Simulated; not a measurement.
What PBE and PBE0 cost for PbSe2

PbSe2 has 3 atoms, and is taken here with a charge of −1 and with spin multiplicity 2. A run at the PBE0-D4/def2-TZVPD level (170 basis functions) took 5.5 s, on 4 threads of an AMD EPYC 7B13 (Zen 3), building on an earlier run. Every run below took under ten seconds.

Neighbour distances: Pb–Se 2.62 Å, Se–Se 2.44 Å. Single points, computed with an electronic-structure code. Settings: def2-TZVPD (170 functions); unrestricted; no search from other starts; core potential; started from an earlier run. Hardware for each run: 4 threads of an AMD EPYC 7B13 (Zen 3).

Method     Energy (hartree)  Wall time
PBE-D4     −4995.43782       2.9 s
r²SCAN-D4  −4996.18803       6.5 s
PBE0-D4    −4995.55521       5.5 s

No ratio to PBE-D4 is drawn for r²SCAN-D4 or PBE0-D4, because of a start from an earlier run. The highest filled level lies above zero in at least one run, where the extra charge is then held only by the finite basis.

The PBE0-D4 run was launched with:
    dft run in.yaml --threads 4 --pin off --events-out ev --progress --plain --max-ram 3916MiB

Each time is the wall time of a single run on a host shared with other jobs, which makes it rough. The times of the program are those of a development build of December 2026. The results hold for the settings shown, and need not be converged.
